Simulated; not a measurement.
# W31S64: results and run times by method

The system is a supercell of composition W31S64 with a charge of −2 per cell. A run at the HSE06 level (95 atoms, 1×1×1 shifted k mesh) took 28 s, on one NVIDIA H100 GPU and 4 threads of an AMD EPYC 7R13 (Zen 3), building on an earlier run.

Cell: 95 atoms, edges of 12.508, 12.508 and 12.165 Å, angles of 90°, 90° and 120°, 17.35 Å³ per atom. Single points with forces, run with an electronic-structure code. Settings: no spin polarisation. Each one ran with one NVIDIA H100 GPU and 4 threads of an AMD EPYC 7R13 (Zen 3).
- PBE (plane waves to 420 eV with PAW (an earlier set); 2×2×2 shifted mesh; started from an earlier run; also populations and analysis of states): 14 s; gap 0.23 eV, largest force 0.186 eV/Å
- r²SCAN (plane waves to 500 eV with PAW (an earlier set); 1×1×1 shifted mesh): 4.1 s; gap 0.31 eV, largest force 0.299 eV/Å
- HSE06 (plane waves to 420 eV with PAW (an earlier set); 1×1×1 shifted mesh; started from an earlier run; also populations and analysis of states): 28 s; gap 0.62 eV, largest force 0.532 eV/Å

No ratio to PBE is drawn for r²SCAN or HSE06, since the runs differ in settings.

Each time is the wall time of a single run on a host shared with other jobs, which makes it rough. Other jobs may have used the GPU too. The times of the program are those of a development build of December 2026. Gaps lie between the cell's highest filled and lowest empty level on the k mesh. Results belong to these settings; their convergence is not shown here.
